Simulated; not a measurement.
# The cost of calculations on CH2BFTe

CH2BFTe has 6 atoms, and is taken here with a charge of +1 and with spin multiplicity 2. A run at the ωB97X-V/def2-TZVPD level (191 basis functions) took 29 s, on 2 threads of an Arm Neoverse V1. Every run below took under a minute.

Neighbour distances include: C–Te 2.21 Å, B–Te 1.95 Å, B–F 1.39 Å, B–C 1.56 Å. The geometry need not be a minimum. Single point with forces, run with an electronic-structure code. Settings: def2-TZVPD (191 functions); unrestricted; core potential. ωB97X-V took 29 s on 2 threads of an Arm Neoverse V1. Result: energy −431.68542 hartree.

Another geometry was used too. Neighbour distances include: C–Te 2.17 Å, B–Te 2.06 Å, B–F 1.32 Å, B–C 1.46 Å. The geometry need not be a minimum. Single point with forces, computed with an electronic-structure code. Settings: def2-TZVPP (171 functions); unrestricted; core potential. RPBE took 4.9 s on 2 threads of an Arm Neoverse V1. Result: energy −431.87001 hartree.

The ωB97X-V/def2-TZVPD run was launched with `dft run in.yaml --threads 2 --pin off --events-out ev --progress --plain --max-ram 4352MiB`.

Each time is the wall time of a single run on a host shared with other jobs, which makes it rough. The program was a development build of December 2026, and later builds may differ in speed. Unless noted, its times include a search for a lower state from other starts. Results belong to these settings; their convergence is not shown here.
